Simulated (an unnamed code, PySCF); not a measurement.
# The cost of calculations on C4H4FN

C4H4FN (SMILES CC=C(F)C#N) has 10 atoms, and is taken here as neutral and with spin multiplicity 1. A run at the CCSD(T)/def2-SVP level (104 basis functions) needed 8.4 s in the unnamed code, on 2 threads of an Intel Xeon Platinum 8488C (Sapphire Rapids).

Neighbour distances: C–F 1.35 Å, C–N 1.15 Å, C–C 1.33 to 1.48 Å, C–H 1.08 to 1.09 Å. NMR calculations with field gradients, computed with PySCF 2.14.0 (with in-house routines). Settings: pcSseg-1 (122 functions); density fitting. Each run used 1 thread of an Arm Neoverse V1.

| Method | Mean C shielding (ppm) | Mean H shielding (ppm) | HOMO–LUMO gap (eV) | Notes |
| --- | --- | --- | --- | --- |
| PW91 | 80.0 | 28.49 | 4.36 | also a triplet excitation |
| PBE0 | 84.3 | 28.51 | 6.48 | also fields on a grid |

Another geometry was used too. Neighbour distances: C–F 1.34 Å, C–N 1.16 Å, C–C 1.34 to 1.49 Å, C–H 1.09 to 1.10 Å. Single points, computed with the unnamed code. Hardware for each run: 2 threads of an Intel Xeon Platinum 8488C (Sapphire Rapids).

| Method | Basis | Energy (hartree) | Correlation energy (hartree) | Wall time | Notes |
| --- | --- | --- | --- | --- | --- |
| MP2 | def2-TZVPP (242 functions) | −308.84052 | −1.06995 | 6.0 s | 6 frozen orbitals |
| CCSD(T) | def2-SVP (104 functions) | −308.33900 | −0.93033 | 8.4 s | 6 frozen orbitals |

No cost ratio is given, since the runs differ in settings.

Neighbour distances: C–F 1.35 Å, C–N 1.15 Å, C–C 1.33 to 1.48 Å, C–H 1.08 to 1.09 Å. Single point, computed with the unnamed code. Settings: def2-SVP (104 functions); no search from other starts. r²SCAN-D4 took 1.2 s on 2 threads of an Intel Xeon Platinum 8488C (Sapphire Rapids). Result: energy −308.97771 hartree.

The CCSD(T)/def2-SVP run was launched with `dft run input.yaml --threads 2 --pin off --max-ram 4350MiB --events-out events.jsonl --progress --plain --runs-dir runs`.

Times are wall-clock times, each measured once on a host shared with other jobs, which makes it rough. The times of the unnamed code are those of a development build of December 2026. Unless noted, its times include a search for a lower state from other starts. Results belong to these settings; their convergence is not shown here.
